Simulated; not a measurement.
# AlB2H2ClF: results and run times by method

AlB2H2ClF (SMILES [F][Al+][BH2-][B+]Cl) has 7 atoms, and is taken here with a charge of +1 and with spin multiplicity 1. A run at the MP2/def2-TZVPP level (205 basis functions) finished in 13 s, on 1 thread of an AMD EPYC (Zen 3).

Neighbour distances include: Al–F 1.63 Å, B–Cl 1.64 Å, Al–B 2.02 Å, B–B 1.60 Å. Single points, run with an electronic-structure code. Each run used 1 thread of an AMD EPYC (Zen 3).

| Method | Basis | Energy (hartree) | Correlation energy (hartree) | HOMO–LUMO gap (eV) | Wall time | Notes |
| --- | --- | --- | --- | --- | --- | --- |
| PBE0 | def2-TZVPD (221 functions) | −852.81769 | – | 6.31 | 31 s | also forces |
| MP2 | def2-TZVPP (205 functions) | −851.97039 | −0.69204 | – | 13 s | 13 frozen orbitals |
| CCSD(T) | def2-SVP (88 functions) | −851.44111 | −0.59124 | – | 13 s | 13 frozen orbitals |

No ratio to PBE0/def2-TZVPD is drawn for MP2/def2-TZVPP or CCSD(T)/def2-SVP, since the runs differ in settings.

Another geometry was used too. Neighbour distances include: Al–F 1.63 Å, B–Cl 1.56 Å, Al–B 2.04 Å, B–B 1.59 Å. Single point, run with an electronic-structure code. Settings: def2-SVP (88 functions); no search from other starts. r²SCAN-D4 took 4.8 s on 1 thread of an AMD EPYC (Zen 3). Result: energy −852.68832 hartree, HOMO–LUMO gap 4.92 eV.

The MP2/def2-TZVPP run was launched with `dft run input.yaml --threads 1 --pin off --max-ram 2610MiB --events-out events.jsonl --progress --plain --runs-dir runs`.

Each time is the wall time of a single run on a host shared with other jobs, which makes it rough. The times of the program are those of a development build of December 2026. Unless noted, its times include a search for a lower state from other starts. The results hold for the settings shown, and need not be converged.
